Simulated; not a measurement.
# How long does CCSD(T) take for C3H8Cl2GaN?

C3H8Cl2GaN has 15 atoms, and is taken here with a charge of +1 and with spin multiplicity 2. A run at the CCSD(T)/def2-TZVPP level (368 basis functions) needed 4.6 min, on one NVIDIA H100 GPU and 2 threads of an AMD EPYC 7R13 (Zen 3).

Neighbour distances include: Ga–Cl 2.13 Å, Ga–N 1.79 Å, C–N 1.45 Å, C–C 1.52 Å. Single points, computed with an electronic-structure code. Settings: unrestricted. Hardware for each run: one NVIDIA H100 GPU and 2 threads of an AMD EPYC 7R13 (Zen 3).

| Method | Basis | Energy (hartree) | Correlation energy (hartree) | Wall time | Notes |
| --- | --- | --- | --- | --- | --- |
| PBE-D4 | def2-TZVPP (368 functions) | −3018.16018 | – | 10 s |  |
| r²SCAN-D4 | def2-TZVPP (368 functions) | −3018.88074 | – | 9.5 s |  |
| B3LYP-D4 | def2-TZVPP (368 functions) | −3019.15016 | – | 8.0 s |  |
| PBE0-D4 | def2-TZVPP (368 functions) | −3018.29378 | – | 9.0 s |  |
| ωB97M-V | def2-TZVPP (368 functions) | −3018.80547 | – | 18 s |  |
| B2PLYP | def2-TZVPP (368 functions) | −3018.26274 | – | 16 s | 23 frozen orbitals |
| MP2 | def2-QZVPP (697 functions) | −3016.58846 | −1.60450 | 24 s | 23 frozen orbitals |
| CCSD(T) | def2-TZVPP (368 functions) | −3016.31392 | −1.40365 | 4.6 min | 23 frozen orbitals |

No ratio to PBE-D4/def2-TZVPP is drawn for the higher levels, because of different settings or searches for a lower state.

The CCSD(T)/def2-TZVPP run was launched with `dft run in.yaml --threads 2 --pin off --events-out ev --progress --plain --max-ram 32768MiB --backend cuda --devices 0, --max-vram 18GiB`.

Each time is the wall time of a single run on a shared host, where other jobs can slow it. Other jobs may have used the GPU too. The program was a development build of December 2026, and later builds may differ in speed. Unless noted, its times include a search for a lower state from other starts. The results hold for the settings shown, and need not be converged.
